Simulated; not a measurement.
# The cost of calculations on NaPH2

NaPH2 has 4 atoms, and is taken here with a charge of +1 and with spin multiplicity 2. A run at the CCSD(T)/def2-QZVPP level (188 basis functions) took 20 s, on 4 threads of an Arm Neoverse V1.

Neighbour distances: P–H 1.42 to 1.43 Å. No bond of normal length joins PH2 and Na, which come within 3.69 Å. Single points, run with an electronic-structure code.

| Method | Basis | Energy (hartree) | Correlation energy (hartree) | Wall time | Hardware | Notes |
| --- | --- | --- | --- | --- | --- | --- |
| PBE | 6-31G (30 functions) | −504.25840 | – | 0.78 s | 1 thread, AMD EPYC 7B13 (Zen 3) | unrestricted |
| revPBE | 6-31G (30 functions) | −504.43926 | – | 0.79 s | 1 thread, AMD EPYC 7B13 (Zen 3) | unrestricted |
| r²SCAN | 6-31G (30 functions) | −504.48581 | – | 1.8 s | 1 thread, AMD EPYC 7B13 (Zen 3) | unrestricted |
| HF | 6-31G (30 functions) | −503.48432 | – | 0.21 s | 1 thread, AMD EPYC 7B13 (Zen 3) | unrestricted |
| B3LYP | 6-31G (30 functions) | −504.57276 | – | 1.1 s | 1 thread, AMD EPYC 7B13 (Zen 3) | unrestricted |
| PBE0 | 6-31G (30 functions) | −504.30600 | – | 1.1 s | 1 thread, AMD EPYC 7B13 (Zen 3) | unrestricted |
| ωB97M-V | 6-31G (30 functions) | −504.49377 | – | 4.8 s | 1 thread, AMD EPYC 7B13 (Zen 3) | unrestricted |
| B2PLYP | 6-31G (30 functions) | −504.26316 | – | 1.3 s | 1 thread, AMD EPYC 7B13 (Zen 3) | 10 frozen orbitals; unrestricted |
| RPA@PBE | 6-31G (30 functions) | −503.58562 | −0.10955 | 0.91 s | 1 thread, AMD EPYC 7B13 (Zen 3) | 10 frozen orbitals; unrestricted |
| CCSD(T) | 6-31G (30 functions) | −503.55006 | −0.06573 | 0.69 s | 1 thread, AMD EPYC 7B13 (Zen 3) | 10 frozen orbitals; unrestricted |
| CCSD(T) | def2-TZVPP (102 functions) | −503.73298 | −0.16965 | 2.5 s | 1 × NVIDIA H100 + 2 threads, AMD EPYC 7R13 (Zen 3) | 10 frozen orbitals; unrestricted |
| CCSD(T) | def2-QZVPP (188 functions) | −503.75884 | −0.17884 | 20 s | 4 threads, Arm Neoverse V1 | 10 frozen orbitals; unrestricted |
| CCSDT | 6-31G (30 functions) | −503.55164 | −0.06926 | 8.5 s | 1 thread, AMD EPYC 7B13 (Zen 3) | 6 frozen orbitals; restricted open-shell |
| CCSDT(Q) | 6-31G (30 functions) | −503.55027 | −0.06595 | 2.6 s | 1 thread, AMD EPYC 7B13 (Zen 3) | 10 frozen orbitals; unrestricted |
| CCSDTQ | 6-31G (30 functions) | −503.55028 | −0.06596 | 20 s | 1 thread, AMD EPYC 7B13 (Zen 3) | 10 frozen orbitals; unrestricted |
| full CI | 6-31G (30 functions) | −503.55028 | – | 11 s | 1 thread, AMD EPYC 7B13 (Zen 3) | 10 frozen orbitals; restricted open-shell |

No ratio to PBE/6-31G is drawn for the higher levels, because of different hardware or settings or searches for a lower state. CCSDTQ/6-31G lies 0.22 millihartree below CCSD(T)/6-31G.

The CCSD(T)/def2-QZVPP run was launched with `dft run in.yaml --threads 4 --pin off --events-out ev --progress --plain --max-ram 9574MiB`.

Each time is the wall time of a single run on a host shared with other jobs, which makes it rough. Other jobs may have used the GPU too. The program was a development build of December 2026, and later builds may differ in speed. Unless noted, its times include a search for a lower state from other starts. The results hold for the settings shown, and need not be converged.
